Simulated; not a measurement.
# GeSiNH6 at 3 levels of theory: results, times and hardware

GeSiNH6 (SMILES [NH2+]1[SiH2][GeH2]1) has 9 atoms, and is taken here with a charge of +1 and with spin multiplicity 1. A run at the CCSD(T)/def2-TZVP level (152 basis functions) took 9.9 s, on 2 threads of an Intel Xeon 6975P-C (Granite Rapids). Every run below took under a minute.

Neighbour distances include: Ge–Si 2.40 Å, Ge–N 2.31 Å, Si–N 1.77 Å, Ge–H 1.53 Å. Single points, computed with an electronic-structure code. Hardware for each run: 2 threads of an Intel Xeon 6975P-C (Granite Rapids).

| Method | Basis | Energy (hartree) | HOMO–LUMO gap (eV) | Wall time | Notes |
| --- | --- | --- | --- | --- | --- |
| r²SCAN-D4 | def2-SVP (94 functions) | −2424.12727 | 4.52 | 0.82 s | no search from other starts |
| HF | STO-3G (38 functions) | −2394.42919 | – | 0.12 s |  |

No cost ratio is given, since the runs differ in settings.

Another geometry was used too. Neighbour distances include: Ge–Si 2.30 Å, Ge–N 2.07 Å, Si–N 1.87 Å, Ge–H 1.52 Å. Single point, computed with an electronic-structure code. Settings: def2-TZVP (152 functions). CCSD(T) (15 frozen orbitals) took 9.9 s on 2 threads of an Intel Xeon 6975P-C (Granite Rapids). Result: energy −2422.66191 hartree, correlation energy −0.61987 hartree.

The CCSD(T)/def2-TZVP run was launched with `dft run input.yaml --threads 2 --pin off --max-ram 4350MiB --events-out events.jsonl --progress --plain --runs-dir runs`.

Each time is the wall time of a single run on a host shared with other jobs, which makes it rough. The program was a development build of December 2026, and later builds may differ in speed. Unless noted, its times include a search for a lower state from other starts. The results hold for the settings shown, and need not be converged.
